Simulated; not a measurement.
# The cost of calculations on SiH2SO2

SiH2SO2 (SMILES O[Si](O)=S) has 6 atoms, and is taken here as neutral and with spin multiplicity 3, which need not be its ground state. A run at the PBE0/def2-TZVPD level (187 basis functions) finished in 71 s, on 1 thread of an Intel Xeon at 2.5 GHz (Skylake/Cascade Lake). Every run below took under five minutes.

Neighbour distances: Si–S 1.94 Å, Si–O 1.63 Å, O–H 0.96 Å. Single point, computed with an electronic-structure code. Settings: def2-TZVPD (187 functions); unrestricted. PBE0 took 71 s on 1 thread of an Intel Xeon at 2.5 GHz (Skylake/Cascade Lake). Result: energy −838.96969 hartree.

Another geometry was used too. Neighbour distances: Si–S 1.98 Å, Si–O 1.61 Å, O–H 0.95 Å. Single point, run with an electronic-structure code. Settings: def2-SVP (74 functions); unrestricted; no search from other starts. r²SCAN-D4 took 7.8 s on 1 thread of an Intel Xeon at 2.5 GHz (Skylake/Cascade Lake). Result: energy −838.81528 hartree.

The PBE0/def2-TZVPD run was launched with `dft run input.yaml --threads 1 --pin off --max-ram 2610MiB --events-out events.jsonl --progress --plain --runs-dir runs`.

Each time is the wall time of a single run on a shared host, where other jobs can slow it. The program was a development build of December 2026, and later builds may differ in speed. Unless noted, its times include a search for a lower state from other starts. Results belong to these settings; their convergence is not shown here.
